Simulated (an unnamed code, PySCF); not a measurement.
# The cost of calculations on C5H8NS

C5H8NS (SMILES Cc1c[n+](C)cs1) has 15 atoms, and is taken here with a charge of +1 and with spin multiplicity 1. A run at the CCSD(T)/def2-SVP level (142 basis functions) finished in 28 s in the unnamed code, on 4 threads of an Arm Neoverse V1.

Neighbour distances: C–S 1.69 to 1.74 Å, C–N 1.32 to 1.44 Å, C–C 1.36 to 1.48 Å, C–H 1.07 to 1.09 Å. NMR calculations with field gradients, run with PySCF 2.14.0 (with in-house routines). Settings: density fitting. Each run used 1 thread of an Arm Neoverse V2.
- revPBE (cc-pVDZ, 142 functions; also a triplet excitation): mean C shielding 97.9 ppm, mean H shielding 27.10 ppm, HOMO–LUMO gap 4.16 eV
- PBE0 (pcSseg-1, 166 functions): mean C shielding 82.5 ppm, mean H shielding 26.82 ppm, HOMO–LUMO gap 6.06 eV

Another geometry was used too. Neighbour distances: C–S 1.69 to 1.75 Å, C–N 1.33 to 1.47 Å, C–C 1.37 to 1.49 Å, C–H 1.09 to 1.10 Å. Single points, computed with the unnamed code. Each run used 4 threads of an Arm Neoverse V1.
- MP2 (def2-TZVPP, 340 functions; 11 frozen orbitals): 11 s; energy −647.04420 hartree, correlation energy −1.18930 hartree
- CCSD(T) (def2-SVP, 142 functions; 11 frozen orbitals): 28 s; energy −646.50706 hartree, correlation energy −1.06766 hartree

No cost ratio is given, since the runs differ in settings.

Neighbour distances: C–S 1.69 to 1.74 Å, C–N 1.32 to 1.44 Å, C–C 1.36 to 1.48 Å, C–H 1.07 to 1.09 Å. Single point, run with the unnamed code. Settings: def2-SVP (142 functions); no search from other starts. r²SCAN-D4 took 2.1 s on 4 threads of an Arm Neoverse V1. Result: energy −647.57044 hartree.

The CCSD(T)/def2-SVP run was launched with `dft run input.yaml --threads 4 --pin off --max-ram 7830MiB --events-out events.jsonl --progress --plain --runs-dir runs`.

Each time is the wall time of a single run on a shared host, where other jobs can slow it. The times of the unnamed code are those of a development build of December 2026. Unless noted, its times include a search for a lower state from other starts. The results hold for the settings shown, and need not be converged.
